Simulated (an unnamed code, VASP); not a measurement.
# Ga8As7P: results and run times by method

The system is a periodic cell of composition Ga8As7P. A run at the HSE06 level (64 atoms, 1×1×1 k mesh) finished in 50 s in the unnamed code, on one NVIDIA GB300 GPU and 8 threads of an Arm Neoverse V2.

Cell: 64 atoms, space group P1, edges of 11.278 Å, angles of 90°, 22.41 Å³ per atom. Single point with forces, populations and analysis of states, run with the unnamed code. Settings: plane waves to 420 eV with PAW; a 1×1×1 k mesh; no spin polarisation. HSE06 took 50 s on one NVIDIA GB300 GPU and 8 threads of an Arm Neoverse V2. Result: gap 1.58 eV, largest force 0.024 eV/Å.

The cell is the same as above. Single point with forces and stress, computed with VASP 6.6.1. Settings: plane waves to 500 eV with PAW (As, Ga_d, P); a 1×1×1 shifted k mesh; no spin polarisation; PBEsol. Result: gap 1.96 eV, pressure 0.1 GPa, largest force 0.029 eV/Å.

Each time is the wall time of a single run on a host shared with other jobs, which makes it rough. Other jobs may have used the GPU too. The times of the unnamed code are those of a development build of December 2026. Gaps are read on the k mesh, which can miss the band edges. Results belong to these settings; their convergence is not shown here.
